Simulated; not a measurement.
# How long does PBE0 take for KI2?

KI2 has 3 atoms, and is taken here as neutral and with spin multiplicity 2. A run at the PBE0-D4/def2-TZVPD level (154 basis functions) took 16 s, on 4 threads of an AMD EPYC 7B13 (Zen 3), building on an earlier run.

Neighbour distances: K–I 3.26 Å. Single points, computed with an electronic-structure code. Settings: def2-TZVPD (154 functions); unrestricted; no search from other starts; core potential; started from an earlier run. Hardware for each run: 4 threads of an AMD EPYC 7B13 (Zen 3).

| Method | Energy (hartree) | Wall time |
| --- | --- | --- |
| PBE-D4 | −1195.18565 | 11 s |
| r²SCAN-D4 | −1195.62397 | 22 s |
| PBE0-D4 | −1195.27596 | 16 s |

No ratio to PBE-D4 is drawn for r²SCAN-D4 or PBE0-D4, because of a start from an earlier run.

The PBE0-D4 run was launched with `dft run in.yaml --threads 4 --pin off --events-out ev --progress --plain --max-ram 3916MiB`.

Times are wall-clock times, each measured once on a host shared with other jobs, which makes it rough. The program was a development build of December 2026, and later builds may differ in speed. The results hold for the settings shown, and need not be converged.
